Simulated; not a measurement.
# The cost of calculations on C2H5BO

C2H5BO has 9 atoms, and is taken here as neutral and with spin multiplicity 1. A run at the CCSD(T)/def2-TZVPP level (194 basis functions) needed 64 s, on 2 threads of an Arm Neoverse V1.

Neighbour distances include: C–O 1.32 Å, C–C 1.47 Å, B–C 1.56 Å, O–H 0.96 Å. Single points, computed with an electronic-structure code. Settings: def2-TZVPP (194 functions). Each one ran with 2 threads of an Arm Neoverse V1.
- PBE-D4: 2.0 s; energy −179.01698 hartree
- r²SCAN-D4: 3.8 s; energy −179.14010 hartree
- B3LYP-D4: 2.8 s; energy −179.26669 hartree
- PBE0-D4: 2.7 s; energy −179.03325 hartree, HOMO–LUMO gap 4.65 eV
- ωB97M-V: 9.0 s; energy −179.17256 hartree
- CCSD(T) (4 frozen orbitals): 64 s; energy −178.87383 hartree, correlation energy −0.71219 hartree

On like hardware and at like settings, r²SCAN-D4 took about 1.9 times as long as PBE-D4, ωB97M-V about 4.5 times and CCSD(T) about 32 times.

The CCSD(T) run was launched with `dft run in.yaml --threads 2 --pin off --events-out ev --progress --plain --max-ram 4352MiB`.

Each time is the wall time of a single run on a shared host, where other jobs can slow it. The times of the program are those of a development build of December 2026. Unless noted, its times include a search for a lower state from other starts. The results hold for the settings shown, and need not be converged.
